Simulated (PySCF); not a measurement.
# Timings for BSiP2H9O: BLYP and PBE0

BSiP2H9O (SMILES P[SiH2]O[BH2-][PH3+]) has 14 atoms, and is taken here as neutral and with spin multiplicity 1. A TDDFT calculation at the PBE0/aug-cc-pVDZ level (208 basis functions) finished in 10 s in PySCF, on 1 thread of an AMD EPYC 9R45 (Zen 5). Every run below took under a minute.

Neighbour distances include: Si–P 2.25 Å, Si–O 1.60 Å, B–P 1.97 Å, B–O 1.45 Å. TDDFT calculations with polarisability, computed with PySCF 2.14.0 (with in-house routines). Settings: density fitting. Each one ran with 1 thread of an AMD EPYC 9R45 (Zen 5).
- BLYP (def2-SVPD, 187 functions; 6 singlets): 13 s; lowest singlet excitation 5.08 eV, HOMO–LUMO gap 5.05 eV
- PBE0 (aug-cc-pVDZ, 208 functions; 1 singlet and 5 triplets; Tamm–Dancoff): 10 s; lowest singlet excitation 5.85 eV, HOMO–LUMO gap 6.58 eV

No cost ratio is given, since the runs differ in settings.

Each time is the wall time of a single run on a shared host, where other jobs can slow it. Results belong to these settings; their convergence is not shown here.
